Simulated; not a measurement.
# What PBE and CCSD(T) cost for K2I

K2I has 3 atoms, and is taken here with a charge of +1 and with spin multiplicity 5, which need not be its ground state. A run at the CCSD(T)/def2-TZVPP level (116 basis functions) finished in 17 s, on 4 threads of an Arm Neoverse V2, building on an earlier run. Every run below took under a minute.

No bond of normal length joins K, K and I, which come within 5.06 Å. Single points, run with an electronic-structure code. Settings: unrestricted; no search from other starts; core potential; started from an earlier run. Each one ran with 4 threads of an Arm Neoverse V2.

| Method | Basis | Energy (hartree) | Correlation energy (hartree) | Wall time | Notes |
| --- | --- | --- | --- | --- | --- |
| PBE-D4 | def2-TZVP (116 functions) | −1496.69461 | – | 7.5 s |  |
| r²SCAN-D4 | def2-TZVP (116 functions) | −1497.17820 | – | 31 s |  |
| HF | def2-TZVP (116 functions) | −1494.63821 | – | 8.0 s |  |
| B3LYP-D4 | def2-TZVP (116 functions) | −1497.26826 | – | 12 s |  |
| HSE06-D4 | def2-TZVP (116 functions) | −1496.79943 | – | 29 s |  |
| r²SCANh-D4 | def2-TZVP (116 functions) | −1497.17073 | – | 35 s |  |
| MP2 | def2-TZVP (116 functions) | −1495.39585 | −0.75764 | 10 s | 14 frozen orbitals |
| RPA@PBE | def2-TZVP (116 functions) | −1495.68316 | −1.06280 | 24 s | 14 frozen orbitals |
| CCSD(T) | def2-TZVPP (116 functions) | −1495.40902 | −0.77081 | 17 s | 14 frozen orbitals |

No ratio to PBE-D4/def2-TZVP is drawn for the higher levels, because of different settings or a start from an earlier run.

The CCSD(T)/def2-TZVPP run was launched with `dft run in.yaml --threads 4 --pin off --events-out ev --progress --plain --max-ram 3916MiB`.

Times are wall-clock times, each measured once on a shared host, where other jobs can slow it. The times of the program are those of a development build of December 2026. The results hold for the settings shown, and need not be converged.
